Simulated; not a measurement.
Timings for C5H6BPS: r²SCAN, CCSD(T) and more

C5H6BPS (SMILES Bc1ccpc(S)c1) has 14 atoms, and is taken here as neutral and with spin multiplicity 1. A run at the CCSD(T)/def2-SVP level (150 basis functions) took 83 s, on 2 threads of an Intel Xeon at 2.5 GHz (Skylake/Cascade Lake). Every run below took under five minutes.

Neighbour distances include: C–S 1.76 Å, C–P 1.73 to 1.76 Å, C–C 1.39 to 1.41 Å, B–C 1.54 Å. Single points, computed with an electronic-structure code. Hardware for each run: 2 threads of an Intel Xeon at 2.5 GHz (Skylake/Cascade Lake).

Method   Basis                       Energy (hartree)  Correlation energy (hartree)  Wall time  Notes
MP2      def2-TZVPP (354 functions)  −957.05779        −1.20725                      55 s       16 frozen orbitals
CCSD(T)  def2-SVP (150 functions)    −956.44067        −1.08334                      83 s       16 frozen orbitals

No ratio is drawn from the two times, since the runs differ in settings.

Another geometry was used too. Neighbour distances include: C–S 1.78 Å, C–P 1.73 to 1.75 Å, C–C 1.37 to 1.41 Å, B–C 1.55 Å. Single point, run with an electronic-structure code. Settings: def2-SVP (150 functions); no search from other starts. r²SCAN-D4 took 6.6 s on 2 threads of an Intel Xeon at 2.5 GHz (Skylake/Cascade Lake). Result: energy −957.93123 hartree, HOMO–LUMO gap 2.47 eV.

The CCSD(T)/def2-SVP run was launched with:
    dft run input.yaml --threads 2 --pin off --max-ram 5220MiB --events-out events.jsonl --progress --plain --runs-dir runs

Times are wall-clock times, each measured once on a host shared with other jobs, which makes it rough. The times of the program are those of a development build of December 2026. Unless noted, its times include a search for a lower state from other starts. The results hold for the settings shown, and need not be converged.
